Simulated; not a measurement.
# What PBE and CCSD(T) cost for C2H7ClSi2

C2H7ClSi2 has 12 atoms, and is taken here as neutral and with spin multiplicity 1. A run at the CCSD(T)/def2-TZVPP level (286 basis functions) needed 3.3 min, on 4 threads of an Arm Neoverse V2. Every run below took under five minutes.

Neighbour distances include: Si–Cl 2.05 Å, Si–Si 2.51 Å, Si–C 1.81 to 1.97 Å, Si–H 1.53 to 1.77 Å. Single points, computed with an electronic-structure code. Hardware for each run: 4 threads of an Arm Neoverse V2.

| Method | Basis | Energy (hartree) | Correlation energy (hartree) | HOMO–LUMO gap (eV) | Dipole (D) | Wall time | Notes |
| --- | --- | --- | --- | --- | --- | --- | --- |
| PBE-D4 | def2-TZVPP (286 functions) | −1119.10523 | – | 3.33 | 2.36 | 3.6 s | also forces |
| r²SCAN-D4 | def2-TZVPP (286 functions) | −1119.56505 | – | 3.68 | 2.49 | 6.5 s | also forces |
| PBE0-D4 | def2-TZVPP (286 functions) | −1119.21199 | – | 5.14 | – | 4.2 s |  |
| ωB97M-V | def2-TZVPP (286 functions) | −1119.58368 | – | 9.05 | 2.31 | 15 s | also forces |
| ωB97X-V | def2-TZVPP (286 functions) | −1119.50978 | – | 9.36 | – | 11 s |  |
| B2PLYP | def2-TZVPP (286 functions) | −1119.24048 | – | – | – | 7.0 s | 17 frozen orbitals |
| MP2 | def2-QZVPP (534 functions) | −1118.12396 | −0.84153 | – | – | 25 s | 17 frozen orbitals |
| CCSD(T) | def2-TZVPP (286 functions) | −1118.13226 | −0.88376 | – | – | 3.3 min | 17 frozen orbitals |

With matching settings and hardware, r²SCAN-D4/def2-TZVPP took about 1.8 times as long as PBE-D4/def2-TZVPP, and ωB97M-V/def2-TZVPP about 4.1 times. No ratio to PBE-D4/def2-TZVPP is drawn for the other higher levels, since the runs differ in settings.

The CCSD(T)/def2-TZVPP run was launched with `dft run in.yaml --threads 4 --pin off --events-out ev --progress --plain --max-ram 10444MiB`.

Times are wall-clock times, each measured once on a host shared with other jobs, which makes it rough. The program was a development build of December 2026, and later builds may differ in speed. Unless noted, its times include a search for a lower state from other starts. The results hold for the settings shown, and need not be converged.
